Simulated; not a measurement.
TlBAs2 at 2 levels of theory: results, times and hardware

The system is a crystal of composition TlBAs2. A relaxation of cell and atoms at the r²SCAN level (4 atoms, 6×6×6 k mesh) finished in 4.5 min, on 1 thread of an Intel Xeon at 2.5 GHz (Skylake/Cascade Lake). Every run below took under five minutes.

Starting cell: 4 atoms, space group R3m, edges of 6.813 Å, angles of 33.6°, 21.53 Å³ per atom. Relaxation of cell and atoms, computed with an electronic-structure code. Settings: plane waves to 500 eV with PAW; a 6×6×6 k mesh; no spin polarisation. r²SCAN took 4.5 min on 1 thread of an Intel Xeon at 2.5 GHz (Skylake/Cascade Lake). Result: relaxed volume 21.37 Å³/atom, no gap.

Starting cell: 4 atoms, space group R3m, edges of 6.807 Å, angles of 33.6°, 21.47 Å³ per atom. Relaxation of cell and atoms, run with an electronic-structure code. Settings: plane waves to 420 eV with PAW; a 6×6×6 k mesh; no spin polarisation. PBEsol took 1.8 min on 1 thread of an Intel Xeon Platinum 8488C (Sapphire Rapids). Result: relaxed volume 19.76 Å³/atom, no gap.

The r²SCAN run was launched with:
    dft run input.yaml --threads 1 --pin off --max-ram 2560MiB --backend cpu --events-out ev --progress --plain --runs-dir out

Times are wall-clock times, each measured once on a host shared with other jobs, which makes it rough. The program was a development build of December 2026, and later builds may differ in speed. The results hold for the settings shown, and need not be converged.
